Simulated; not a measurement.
How long does r²SCAN take for C2H5AlGe?

C2H5AlGe has 9 atoms, and is taken here as neutral and with spin multiplicity 1. A run at the r²SCAN-D4/def2-SVP level (103 basis functions) took 3.6 s, on 2 threads of an Intel Xeon at 2.5 GHz (Skylake/Cascade Lake).

Neighbour distances include: Al–Ge 2.59 Å, Ge–C 1.80 Å, Al–C 2.02 Å, C–C 1.50 Å. Single points, run with an electronic-structure code. Hardware for each run: 2 threads of an Intel Xeon at 2.5 GHz (Skylake/Cascade Lake).

Method     Basis                     Energy (hartree)  HOMO–LUMO gap (eV)  Wall time  Notes
r²SCAN-D4  def2-SVP (103 functions)  −2398.09008       1.55                3.6 s      no search from other starts
HF         STO-3G (42 functions)     −2368.36322       –                   0.78 s

No ratio is drawn from the two times, since the runs differ in settings.

The r²SCAN-D4/def2-SVP run was launched with:
    dft run input.yaml --threads 2 --pin off --max-ram 4350MiB --events-out events.jsonl --progress --plain --runs-dir runs

Times are wall-clock times, each measured once on a host shared with other jobs, which makes it rough. The program was a development build of December 2026, and later builds may differ in speed. Unless noted, its times include a search for a lower state from other starts. The results hold for the settings shown, and need not be converged.
